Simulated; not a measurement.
# The cost of calculations on Si2H2O2Cl

Si2H2O2Cl (SMILES [O][Si](=O)[SiH2]Cl) has 7 atoms, and is taken here as neutral and with spin multiplicity 2. A run at the r²SCAN-D4/def2-SVP level (92 basis functions) finished in 3.6 s, on 2 threads of an Arm Neoverse V2.

Neighbour distances: Si–Cl 1.99 Å, Si–Si 2.49 Å, Si–O 1.51 Å, Si–H 1.46 Å. Single points, computed with an electronic-structure code. Settings: unrestricted. Hardware for each run: 2 threads of an Arm Neoverse V2.

| Method | Basis | Energy (hartree) | Wall time | Notes |
| --- | --- | --- | --- | --- |
| r²SCAN-D4 | def2-SVP (92 functions) | −1190.24805 | 3.6 s | no search from other starts |
| HF | STO-3G (39 functions) | −1174.57239 | 1.6 s |  |

No cost ratio is given, since the runs differ in settings. ⟨S²⟩ of the unrestricted determinant reaches 1.19, against 0.75 for a pure spin state.

The r²SCAN-D4/def2-SVP run was launched with `dft run input.yaml --threads 2 --pin off --max-ram 4350MiB --events-out events.jsonl --progress --plain --runs-dir runs`.

Each time is the wall time of a single run on a shared host, where other jobs can slow it. The program was a development build of December 2026, and later builds may differ in speed. Unless noted, its times include a search for a lower state from other starts. The results hold for the settings shown, and need not be converged.
